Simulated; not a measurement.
Hf7O14: results and run times by method

The system is a slab of composition Hf7O14. A run at the HSE06 level (21 atoms, 6×4×1 k mesh) took 25 s, on one NVIDIA H100 GPU and 2 threads of an AMD EPYC 7R13 (Zen 3). Every run below took under five minutes.

Cell: 21 atoms, edges of 3.605, 5.098 and 24.815 Å, angles of 90°. Single points, computed with an electronic-structure code. Settings: plane waves to 420 eV with PAW (an earlier set); no spin polarisation. Each run used one NVIDIA H100 GPU and 2 threads of an AMD EPYC 7R13 (Zen 3).

Method  k mesh  Gap (eV)  Wall time  Notes
PBE     12×8×1  3.09      6.4 s      also forces
HSE06   6×4×1   4.48      25 s

No cost ratio is given, since the runs differ in settings.

Another structure of this composition, at the start: 21 atoms, edges of 3.569, 5.047 and 24.707 Å, angles of 90°. Relaxation of the atoms, computed with an electronic-structure code. Settings: plane waves to 500 eV with PAW (an earlier set); a 7×4×1 k mesh; no spin polarisation. r²SCAN+rVV10 took 2.3 min on 4 threads of an AMD EPYC 9R45 (Zen 5). Result: gap 3.56 eV.

The r²SCAN+rVV10 run was launched with:
    dft run input.yaml --threads 4 --pin off --max-ram 11264MiB --backend cpu --events-out ev --progress --plain --runs-dir out

Each time is the wall time of a single run on a host shared with other jobs, which makes it rough. Other jobs may have used the GPU too. The program was a development build of December 2026, and later builds may differ in speed. Gaps lie between the cell's highest filled and lowest empty level on the k mesh. Results belong to these settings; their convergence is not shown here.
